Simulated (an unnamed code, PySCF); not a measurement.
# ZrN4H8: results and run times by method

ZrN4H8 (SMILES [NH2][Zr]([NH2])([NH2])[NH2]) has 13 atoms, and is taken here as neutral and with spin multiplicity 1. A run at the CCSD(T)/def2-TZVPP level (292 basis functions) finished in 6.0 s in the unnamed code, on one NVIDIA H100 GPU and 2 threads of an AMD EPYC 7R13 (Zen 3).

Neighbour distances: Zr–N 2.05 Å, N–H 1.01 Å. Single points, computed with the unnamed code. Settings: core potential. Each one ran with one NVIDIA H100 GPU and 2 threads of an AMD EPYC 7R13 (Zen 3).

| Method | Basis | Energy (hartree) | Correlation energy (hartree) | HOMO–LUMO gap (eV) | Wall time | Notes |
| --- | --- | --- | --- | --- | --- | --- |
| LDA | def2-TZVPP (292 functions) | −269.19938 | – | 4.54 | 3.1 s |  |
| BLYP-D4 | def2-TZVPP (292 functions) | −271.06240 | – | 4.54 | 3.3 s |  |
| B97M-V | def2-TZVPP (292 functions) | −271.11349 | – | 5.03 | 4.7 s |  |
| r²SCAN-D4 | def2-TZVPP (292 functions) | −271.04584 | – | 5.10 | 4.3 s | also forces |
| HSE06-D4 | def2-TZVPP (292 functions) | −270.86298 | – | 5.92 | 4.2 s |  |
| PBE0-D4 | def2-TZVPP (292 functions) | −270.87633 | – | 6.66 | 2.9 s |  |
| r²SCAN0-D4 | def2-TZVPP (292 functions) | −270.97253 | – | 7.21 | 4.2 s |  |
| PBE-QIDH | def2-TZVPP (292 functions) | −270.78120 | – | – | 4.5 s | 4 frozen orbitals |
| MP2 | def2-QZVPP (549 functions) | −270.60522 | −1.34353 | – | 4.6 s | 4 frozen orbitals |
| RPA@PBE | def2-TZVPP (292 functions) | −271.09249 | −1.91840 | – | 3.7 s | 4 frozen orbitals |
| CCSD(T) | def2-TZVPP (292 functions) | −270.55234 | −1.30630 | – | 6.0 s | 4 frozen orbitals |

No ratio to LDA/def2-TZVPP is drawn for the higher levels, because of different settings or a GPU on a shared host.

Neighbour distances: Zr–N 2.05 Å, N–H 1.01 Å. Single points, computed with PySCF 2.14.0. Settings: density fitting; core potential. Hardware for each run: 4 threads of an AMD EPYC 7R43 (Zen 3).

| Method | Basis | Energy (hartree) | Correlation energy (hartree) | HOMO–LUMO gap (eV) | Notes |
| --- | --- | --- | --- | --- | --- |
| PBE-D4 | def2-TZVPP (292 functions) | −270.89537 | – | 4.58 |  |
| r²SCAN-D4 | def2-TZVPP (292 functions) | −271.04599 | – | 5.10 |  |
| B3LYP-D4 | def2-TZVPP (292 functions) | −271.18524 | – | 6.15 |  |
| PBE-QIDH | def2-TZVPP (292 functions) | −270.78120 | – | – | 4 frozen orbitals |
| MP2 | def2-TZVPP (292 functions) | −270.47589 | −1.22987 | – | 4 frozen orbitals |
| CCSD(T) | def2-SVP (127 functions) | −269.97780 | −1.01812 | – | 4 frozen orbitals |

The CCSD(T)/def2-TZVPP run was launched with `dft run in.yaml --threads 2 --pin off --events-out ev --progress --plain --max-ram 22528MiB --backend cuda --devices 0, --max-vram 18GiB`.

Each time is the wall time of a single run on a host shared with other jobs, which makes it rough. Other jobs may have used the GPU too. The times of the unnamed code are those of a development build of December 2026. Unless noted, its times include a search for a lower state from other starts. Results belong to these settings; their convergence is not shown here.
